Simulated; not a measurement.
# Timings for SbSBr: LDA and r²SCAN

The system is a crystal of composition SbSBr. A run at the r²SCAN level (12 atoms, 4×7×3 k mesh) needed 88 s, on 1 thread of an Arm Neoverse V1. Every run below took under five minutes.

Starting cell: 12 atoms, space group Pnma, edges of 8.218, 9.748 and 3.953 Å, angles of 90°, 26.39 Å³ per atom. Relaxation of the atoms, run with an electronic-structure code. Further output: DOS, Bader charges, populations and fields on a grid. Settings: plane waves to 420 eV with PAW; a 3×3×7 k mesh; no spin polarisation; started from an earlier run. LDA took 2.2 min on 2 threads of an Arm Neoverse V1. Result: gap 1.58 eV.

Another cell: 12 atoms, space group Pnma, edges of 8.260, 3.970 and 9.790 Å, angles of 90°, 26.75 Å³ per atom. Single point with forces, stress, populations and field gradients, computed with an electronic-structure code. Settings: plane waves to 500 eV with PAW; a 4×7×3 k mesh; no spin polarisation. r²SCAN took 88 s on 1 thread of an Arm Neoverse V1. Result: gap 1.99 eV, pressure 0.4 GPa, largest force 0.235 eV/Å.

The r²SCAN run was launched with `dft run input.yaml --threads 1 --pin off --max-ram 2560MiB --backend cpu --events-out ev --progress --plain --runs-dir out`.

Each time is the wall time of a single run on a shared host, where other jobs can slow it. The program was a development build of December 2026, and later builds may differ in speed. Gaps are read on the k mesh, which can miss the band edges. The results hold for the settings shown, and need not be converged.
